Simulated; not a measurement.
# Timings for CH4AlGaO: r²SCAN and PBE0

CH4AlGaO (SMILES [CH3][AlH][O][Ga]) has 8 atoms, and is taken here as neutral and with spin multiplicity 3, which need not be its ground state. A run at the PBE0/def2-TZVPD level (210 basis functions) needed 39 s, on 2 threads of an Arm Neoverse V2.

Neighbour distances include: Ga–O 1.80 Å, Al–O 1.71 Å, Al–C 1.95 Å, Al–H 1.59 Å. Single point, computed with an electronic-structure code. Settings: def2-TZVPD (210 functions); unrestricted. PBE0 took 39 s on 2 threads of an Arm Neoverse V2. Result: energy −2282.53961 hartree.

Another geometry was used too. Neighbour distances include: Ga–O 1.82 Å, Al–O 1.68 Å, Al–C 1.99 Å, Al–H 1.54 Å. Single point, run with an electronic-structure code. Settings: def2-SVP (98 functions); unrestricted; no search from other starts. r²SCAN-D4 took 5.4 s on 2 threads of an Arm Neoverse V2. Result: energy −2282.47255 hartree.

The PBE0/def2-TZVPD run was launched with `dft run input.yaml --threads 2 --pin off --max-ram 4350MiB --events-out events.jsonl --progress --plain --runs-dir runs`.

Times are wall-clock times, each measured once on a host shared with other jobs, which makes it rough. The times of the program are those of a development build of December 2026. Unless noted, its times include a search for a lower state from other starts. The results hold for the settings shown, and need not be converged.
